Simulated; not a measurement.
How long does r²SCAN take for Na4La?

The system is a crystal of composition Na4La. A run at the r²SCAN level (10 atoms, 12×12×1 k mesh) took 2.1 min, on 1 thread of an Intel Xeon Platinum 8375C (Ice Lake). Every run below took under five minutes.

Cell: 10 atoms, space group P-6m2, edges of 3.626, 3.626 and 31.926 Å, angles of 90°, 90° and 120°, 36.34 Å³ per atom. Single points with forces and stress, run with an electronic-structure code. Settings: no spin polarisation. Hardware for each run: 1 thread of an Intel Xeon Platinum 8375C (Ice Lake).

Method  Basis        k mesh   Gap (eV)  Pressure (GPa)  Largest force (eV/Å)  Wall time
PBE     PAW, 420 eV  6×6×1    none      0.2             0.014                 18 s
r²SCAN  PAW, 500 eV  12×12×1  none      0.1             0.031                 2.1 min

No ratio is drawn from the two times, since the runs differ in settings.

The r²SCAN run was launched with:
    dft run input.yaml --threads 1 --pin off --max-ram 2560MiB --backend cpu --events-out ev --progress --plain --runs-dir out

Times are wall-clock times, each measured once on a host shared with other jobs, which makes it rough. The times of the program are those of a development build of December 2026. The results hold for the settings shown, and need not be converged.
